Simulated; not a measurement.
Timings for BSiH4Se: r²SCAN, CCSD(T) and more

BSiH4Se (SMILES B[SiH]=[SeH+]) has 7 atoms, and is taken here with a charge of +1 and with spin multiplicity 1. A run at the CCSD(T)/def2-TZVP level (140 basis functions) finished in 12 s, on 1 thread of an Intel Xeon 6975P-C (Granite Rapids). Every run below took under a minute.

Neighbour distances include: Si–Se 2.23 Å, B–Si 1.95 Å, Se–H 1.45 Å, Si–H 1.46 Å. Single points, computed with an electronic-structure code. Hardware for each run: 1 thread of an Intel Xeon 6975P-C (Granite Rapids).

Method     Basis                    Energy (hartree)  Wall time  Notes
r²SCAN-D4  def2-SVP (84 functions)  −2717.52160       1.1 s      no search from other starts
HF         STO-3G (36 functions)    −2685.65416       0.16 s

No ratio is drawn from the two times, since the runs differ in settings.

Another geometry was used too. Neighbour distances include: Si–Se 2.20 Å, B–Si 2.03 Å, Se–H 1.49 Å, Si–H 1.48 Å. Single point, run with an electronic-structure code. Settings: def2-TZVP (140 functions). CCSD(T) (15 frozen orbitals) took 12 s on 1 thread of an Intel Xeon 6975P-C (Granite Rapids). Result: energy −2716.03584 hartree, correlation energy −0.51064 hartree.

The CCSD(T)/def2-TZVP run was launched with:
    dft run input.yaml --threads 1 --pin off --max-ram 2610MiB --events-out events.jsonl --progress --plain --runs-dir runs

Each time is the wall time of a single run on a host shared with other jobs, which makes it rough. The program was a development build of December 2026, and later builds may differ in speed. Unless noted, its times include a search for a lower state from other starts. Results belong to these settings; their convergence is not shown here.
